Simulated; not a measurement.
# AlHOBr2: results and run times by method

AlHOBr2 has 5 atoms, and is taken here with a charge of +1 and with spin multiplicity 2. A run at the RPA@PBE0/def2-TZVPP level (183 basis functions) took 37 s, on 4 threads of an Arm Neoverse V2. Every run below took under a minute.

Neighbour distances: Al–Br 2.23 to 2.24 Å, Al–O 1.68 Å, O–H 0.96 Å. Single point, run with an electronic-structure code. Settings: def2-TZVPP (183 functions); unrestricted; density fitting. RPA@PBE0 (24 frozen orbitals) took 37 s on 4 threads of an Arm Neoverse V2. Result: energy −5463.20405 hartree, correlation energy −1.17992 hartree.

Another geometry was used too. Neighbour distances: Al–Br 2.16 to 2.26 Å, Al–O 1.65 Å, O–H 0.95 Å. The geometry need not be a minimum. Single point, run with an electronic-structure code. Settings: x2c-TZVPPall (183 functions); unrestricted; scalar-relativistic. revPBE0-D3(BJ)-ATM took 49 s on 4 threads of an Arm Neoverse V2. Result: energy −5530.73750 hartree.

The RPA@PBE0/def2-TZVPP run was launched with `dft run in.yaml --threads 4 --pin off --events-out ev --progress --plain --max-ram 10444MiB`.

Each time is the wall time of a single run on a host shared with other jobs, which makes it rough. The program was a development build of December 2026, and later builds may differ in speed. Unless noted, its times include a search for a lower state from other starts. Results belong to these settings; their convergence is not shown here.
